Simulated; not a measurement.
# The cost of calculations on NO2

The system is a crystal of composition NO2. A relaxation of cell and atoms at the r²SCAN level (12 atoms, 4×6×4 k mesh) took 2.3 min, on 4 threads of an Arm Neoverse V1. Every run below took under five minutes.

Starting cell: 12 atoms, space group P2_1/c, edges of 6.311, 5.155 and 6.896 Å, angles of 90°, 118.7° and 90°, 16.40 Å³ per atom. Relaxations of cell and atoms, computed with an electronic-structure code. Settings: a 4×6×4 k mesh; no spin polarisation.

| Method | Basis | Relaxed volume (Å³/atom) | Gap (eV) | Wall time | Hardware |
| --- | --- | --- | --- | --- | --- |
| PBE | PAW, 420 eV | 17.16 | 2.84 | 4.1 min | 1 thread, Arm Neoverse V1 |
| r²SCAN | PAW, 500 eV | 13.32 | 3.06 | 2.3 min | 4 threads, Arm Neoverse V1 |

No ratio is drawn from the two times, since the runs differ in hardware and settings.

The r²SCAN run was launched with `dft run input.yaml --threads 4 --pin off --max-ram 8192MiB --backend cpu --events-out ev --progress --plain --runs-dir out`.

Times are wall-clock times, each measured once on a shared host, where other jobs can slow it. The times of the program are those of a development build of December 2026. Gaps are read on the k mesh, which can miss the band edges. Results belong to these settings; their convergence is not shown here.
